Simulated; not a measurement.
C5H16InN at 3 levels of theory: results, times and hardware

C5H16InN has 23 atoms, and is taken here as neutral and with spin multiplicity 3, which need not be its ground state. A run at the PBE0-D4/def2-TZVP level (332 basis functions) needed 4.5 s, on one NVIDIA H100 GPU and 2 threads of an AMD EPYC 7R13 (Zen 3).

Neighbour distances include: In–N 2.46 Å, In–C 2.20 to 2.21 Å, C–N 1.47 Å, N–H 1.03 Å. Single points, run with an electronic-structure code. Settings: def2-TZVP (332 functions); unrestricted; no search from other starts; core potential. Hardware for each run: one NVIDIA H100 GPU and 2 threads of an AMD EPYC 7R13 (Zen 3).

Method     Energy (hartree)  Wall time  Notes
PBE-D4     −444.60452        3.8 s      started from an earlier run
r²SCAN-D4  −444.85816        7.5 s      started from an earlier run
PBE0-D4    −444.63319        4.5 s

No ratio to PBE-D4 is drawn for r²SCAN-D4 or PBE0-D4, because of different settings or a start from an earlier run.

The PBE0-D4 run was launched with:
    dft run in.yaml --threads 2 --pin off --events-out ev --progress --plain --max-ram 31744MiB --backend cuda --devices 0, --max-vram 18GiB

Times are wall-clock times, each measured once on a host shared with other jobs, which makes it rough. Other jobs may have used the GPU too. The times of the program are those of a development build of December 2026. Results belong to these settings; their convergence is not shown here.
